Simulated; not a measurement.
# The cost of calculations on TaH4O3Cl2F

TaH4O3Cl2F has 11 atoms, and is taken here as neutral and with spin multiplicity 1. A geometry optimisation at the B3LYP-D4/def2-SVP level (144 basis functions) finished in 57 s, on 4 threads of an Arm Neoverse V2. Every run below took under a minute.

Neighbour distances at the start: Ta–Cl 2.33 to 2.41 Å, Ta–O 1.87 to 1.99 Å, F–H 0.93 Å, O–H 0.96 to 0.97 Å. No bond of normal length joins TaH3O3Cl2 and HF, which come within 2.20 Å. Geometry optimisation, run with an electronic-structure code. Settings: def2-SVP (144 functions); core potential. B3LYP-D4 took 57 s on 4 threads of an Arm Neoverse V2. Result: energy −1305.15926 hartree, dipole 3.25 D.

Neighbour distances at the start: Ta–Cl 2.40 to 2.45 Å, Ta–O 1.88 to 1.91 Å, F–H 0.94 Å, O–H 0.97 to 0.98 Å. No bond of normal length joins TaH3O3Cl2 and HF, which come within 2.56 Å. Geometry optimisation, run with an electronic-structure code. Settings: def2-SVP (144 functions); core potential. PBE took 18 s on 4 threads of an AMD EPYC 7B13 (Zen 3). Result: energy −1304.43252 hartree, dipole 1.16 D.

The B3LYP-D4 run was launched with `dft run input.yaml --threads 4 --pin off --max-ram 5120MiB --backend cpu --events-out ev --progress --plain --runs-dir out`.

Times are wall-clock times, each measured once on a host shared with other jobs, which makes it rough. The program was a development build of December 2026, and later builds may differ in speed. Unless noted, its times include a search for a lower state from other starts. The results hold for the settings shown, and need not be converged.
